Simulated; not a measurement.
# How long does r²SCAN take for C5H10AlF?

C5H10AlF (SMILES C=CC(C)[CH2][AlH][F]) has 17 atoms, and is taken here as neutral and with spin multiplicity 1. A run at the r²SCAN-D4/def2-SVP level (152 basis functions) finished in 2.2 s, on 4 threads of an Arm Neoverse V1.

Neighbour distances include: Al–F 1.65 Å, Al–C 2.00 Å, C–C 1.32 to 1.55 Å, Al–H 1.53 Å. Single points, run with an electronic-structure code. Hardware for each run: 4 threads of an Arm Neoverse V1.
- r²SCAN-D4 (def2-SVP, 152 functions; no search from other starts): 2.2 s; energy −538.37417 hartree
- HF (STO-3G, 49 functions): 0.18 s; energy −529.91928 hartree

No cost ratio is given, since the runs differ in settings.

The r²SCAN-D4/def2-SVP run was launched with `dft run input.yaml --threads 4 --pin off --max-ram 7830MiB --events-out events.jsonl --progress --plain --runs-dir runs`.

Each time is the wall time of a single run on a shared host, where other jobs can slow it. The program was a development build of December 2026, and later builds may differ in speed. Unless noted, its times include a search for a lower state from other starts. The results hold for the settings shown, and need not be converged.
